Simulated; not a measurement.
# The cost of calculations on GaAlBSiH4Cl

GaAlBSiH4Cl has 9 atoms, and is taken here as neutral and with spin multiplicity 1. A run at the r²SCAN-D4/def2-SVP level (120 basis functions) finished in 2.7 s, on 2 threads of an Intel Xeon Platinum 8375C (Ice Lake). Every run below took under ten seconds.

Neighbour distances include: Ga–Cl 2.43 Å, Al–Cl 2.19 Å, Al–Si 2.45 Å, B–Si 1.88 Å. Single points, run with an electronic-structure code. Each run used 2 threads of an Intel Xeon Platinum 8375C (Ice Lake).

| Method | Basis | Energy (hartree) | HOMO–LUMO gap (eV) | Wall time | Notes |
| --- | --- | --- | --- | --- | --- |
| r²SCAN-D4 | def2-SVP (120 functions) | −2943.51949 | 1.20 | 2.7 s | no search from other starts |
| HF | STO-3G (54 functions) | −2906.68604 | – | 2.1 s |  |

No cost ratio is given, since the runs differ in settings.

The r²SCAN-D4/def2-SVP run was launched with `dft run input.yaml --threads 2 --pin off --max-ram 4350MiB --events-out events.jsonl --progress --plain --runs-dir runs`.

Times are wall-clock times, each measured once on a host shared with other jobs, which makes it rough. The times of the program are those of a development build of December 2026. Unless noted, its times include a search for a lower state from other starts. Results belong to these settings; their convergence is not shown here.
